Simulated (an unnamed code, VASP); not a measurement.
# How long does r²SCAN take for K3OCl?

The system is a crystal of composition K3OCl. A relaxation of cell and atoms at the r²SCAN+rVV10 level (10 atoms, 6×6×4 k mesh) needed 78 s in the unnamed code, on 4 threads of an Arm Neoverse V1.

Starting cell: 10 atoms, space group P6_3/mmc, edges of 6.916, 6.916 and 6.630 Å, angles of 90°, 90° and 120°, 27.46 Å³ per atom. Relaxation of cell and atoms, run with the unnamed code. Settings: plane waves to 500 eV with PAW; a 6×6×4 k mesh; no spin polarisation. r²SCAN+rVV10 took 78 s on 4 threads of an Arm Neoverse V1. Result: relaxed volume 26.31 Å³/atom, gap 1.41 eV.

The cell is the same as at the start above. Single point with forces and stress, run with VASP 6.6.1. Settings: plane waves to 600 eV with PAW (Cl, K_sv, O); a 6×6×4 k mesh; no spin polarisation. PBEsol result: gap 1.03 eV, pressure 0.1 GPa, largest force 0.042 eV/Å.

The r²SCAN+rVV10 run was launched with `dft run input.yaml --threads 4 --pin off --max-ram 4608MiB --backend cpu --events-out ev --progress --plain --runs-dir out`.

Times are wall-clock times, each measured once on a shared host, where other jobs can slow it. The times of the unnamed code are those of a development build of December 2026. Gaps are read on the k mesh, which can miss the band edges. Results belong to these settings; their convergence is not shown here.
